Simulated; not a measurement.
# The cost of calculations on C3H8BN

C3H8BN (SMILES C=CB(C)N) has 13 atoms, and is taken here as neutral and with spin multiplicity 1. A run at the CCSD(T)/def2-TZVPP level (267 basis functions) needed 2.8 min, on 4 threads of an Arm Neoverse V1. Every run below took under five minutes.

Neighbour distances include: C–C 1.33 Å, B–N 1.40 Å, B–C 1.56 to 1.58 Å, N–H 1.01 Å. Single points, computed with an electronic-structure code. Hardware for each run: 4 threads of an Arm Neoverse V1.

| Method | Basis | Energy (hartree) | Correlation energy (hartree) | HOMO–LUMO gap (eV) | Dipole (D) | Wall time | Notes |
| --- | --- | --- | --- | --- | --- | --- | --- |
| BLYP-D4 | def2-TZVPP (267 functions) | −198.77547 | – | 4.77 | – | 2.2 s |  |
| revPBE-D4 | def2-TZVPP (267 functions) | −198.81856 | – | 4.81 | – | 2.2 s |  |
| B97M-V | def2-TZVPP (267 functions) | −198.86086 | – | 5.27 | – | 8.5 s |  |
| r²SCAN-D4 | def2-TZVPP (267 functions) | −198.73070 | – | 5.21 | 1.31 | 4.6 s | also forces |
| HSE06-D4 | def2-TZVPP (267 functions) | −198.59753 | – | 6.13 | – | 3.1 s |  |
| PBE0-D4 | def2-TZVPP (267 functions) | −198.61026 | – | 6.91 | – | 2.7 s |  |
| r²SCAN0-D4 | def2-TZVPP (267 functions) | −198.71278 | – | 7.18 | – | 4.6 s |  |
| B2PLYP | def2-TZVPP (267 functions) | −198.67100 | – | – | – | 5.5 s | 5 frozen orbitals |
| MP2 | def2-QZVPP (525 functions) | −198.39393 | −0.86797 | – | – | 26 s | 5 frozen orbitals |
| RPA@PBE | def2-TZVPP (267 functions) | −198.83160 | −1.36091 | – | – | 5.5 s | 5 frozen orbitals |
| CCSD(T) | def2-TZVPP (267 functions) | −198.41347 | −0.89684 | – | – | 2.8 min | 5 frozen orbitals |

With matching settings and hardware, B2PLYP/def2-TZVPP took about 2.6 times as long as BLYP-D4/def2-TZVPP, RPA@PBE/def2-TZVPP about 2.6 times and CCSD(T)/def2-TZVPP about 78 times. No ratio to BLYP-D4/def2-TZVPP is drawn for r²SCAN-D4/def2-TZVPP or MP2/def2-QZVPP, since the runs differ in settings.

The CCSD(T)/def2-TZVPP run was launched with `dft run in.yaml --threads 4 --pin off --events-out ev --progress --plain --max-ram 10444MiB`.

Times are wall-clock times, each measured once on a host shared with other jobs, which makes it rough. The program was a development build of December 2026, and later builds may differ in speed. Unless noted, its times include a search for a lower state from other starts. The results hold for the settings shown, and need not be converged.
